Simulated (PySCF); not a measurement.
# Timings for C3H6Cl: PBE0, B3LYP and more

C3H6Cl (SMILES CCC=[Cl+]) has 10 atoms, and is taken here with a charge of +1 and with spin multiplicity 1. A run at the B3LYP-D3(BJ)/def2-TZVP level (166 basis functions) finished in 8.5 s in PySCF, on 1 thread of an Arm Neoverse N1.

Neighbour distances: C–Cl 1.63 Å, C–C 1.43 to 1.51 Å, C–H 1.10 to 1.12 Å. Single points, run with PySCF 2.14.0 (with in-house routines). Settings: def2-TZVP (166 functions); density fitting. Each run used 1 thread of an Arm Neoverse N1.
- B3LYP-D3(BJ): 8.5 s; energy −577.88545 hartree, HOMO–LUMO gap 5.49 eV
- BHandHLYP: 7.7 s; energy −577.77288 hartree, HOMO–LUMO gap 8.38 eV
- PBE0-D3(BJ): 8.6 s; energy −577.56089 hartree, HOMO–LUMO gap 5.92 eV

Times are wall-clock times, each measured once on a shared host, where other jobs can slow it. The results hold for the settings shown, and need not be converged.
